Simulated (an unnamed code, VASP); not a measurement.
How long does HSE06 take for UCdO4?

The system is a crystal of composition UCdO4. A run at the HSE06-D3(BJ) level (6 atoms, 4×4×4 k mesh) finished in 80 min in VASP, with 4 MPI ranks on an Intel Xeon Platinum 8259CL (Cascade Lake).

Cell: 6 atoms, space group Cmmm, edges of 4.901, 4.901 and 3.519 Å, angles of 90°, 90° and 91.3°, 14.09 Å³ per atom. Single points with forces and stress, computed with VASP 6.6.1. Settings: a 4×4×4 k mesh; no spin polarisation.

Method        Basis                   Gap (eV)  Pressure (GPa)  Largest force (eV/Å)  Wall time  Hardware                                                 Notes
PBE           PAW (Cd, O, U), 800 eV  1.98      5.8             0.076                 90 s       1 MPI rank, Intel Xeon Platinum 8488C (Sapphire Rapids)
r²SCAN        PAW (Cd, O, U), 880 eV  2.20      1.9             0.205                 6.0 min    1 MPI rank, Intel Xeon Platinum 8375C (Ice Lake)         also fields on a grid
HSE06-D3(BJ)  PAW (Cd, O, U), 640 eV  3.85      −4.2            1.047                 80 min     4 MPI ranks, Intel Xeon Platinum 8259CL (Cascade Lake)   also fields on a grid

No ratio to PBE is drawn for r²SCAN or HSE06-D3(BJ), since the runs differ in hardware and settings. The times of r²SCAN and HSE06-D3(BJ) include a first step with PBE, which took 2.0 min and 35 s.

The starting cell is the same as above. Relaxation at fixed volume, run with the unnamed code. Settings: plane waves to 500 eV with PAW; a 6×6×6 k mesh; no spin polarisation; r²SCAN+rVV10. Result: gap 2.20 eV.

Each step of the HSE06-D3(BJ) run was launched with:
    mpirun -np 4 vasp_std > vasp.out

Each time is the wall time of a single run on a host shared with other jobs, which makes it rough. The unnamed code was a development build of December 2026. Gaps are read on the k mesh, which can miss the band edges. The results hold for the settings shown, and need not be converged.
